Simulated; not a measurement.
# C2H6FNOSi at 2 levels of theory: results, times and hardware

C2H6FNOSi has 12 atoms, and is taken here with a charge of −1 and with spin multiplicity 2. A run at the PBE0/pcseg-2 level (268 basis functions) took 26 s, on 4 threads of an Arm Neoverse V2. Every run below took under a minute.

Neighbour distances include: Si–F 1.60 Å, Si–O 1.63 Å, Si–N 1.71 Å, C–N 1.26 Å. Single point with forces, run with an electronic-structure code. Settings: pcseg-2 (268 functions); unrestricted. PBE0 took 26 s on 4 threads of an Arm Neoverse V2. Result: energy −598.91761 hartree.

Another geometry was used too. Neighbour distances include: Si–F 1.61 Å, Si–O 1.60 Å, Si–N 1.82 Å, C–N 1.24 Å. The geometry need not be a minimum. Single point, run with an electronic-structure code. Settings: x2c-TZVPPall (281 functions); restricted open-shell; density fitting. SVWN5 took 22 s on 4 threads of an Arm Neoverse V2. Result: energy −596.58846 hartree.

The PBE0/pcseg-2 run was launched with `dft run in.yaml --threads 4 --pin off --events-out ev --progress --plain --max-ram 10444MiB`.

Each time is the wall time of a single run on a host shared with other jobs, which makes it rough. The times of the program are those of a development build of December 2026. Unless noted, its times include a search for a lower state from other starts. The results hold for the settings shown, and need not be converged.
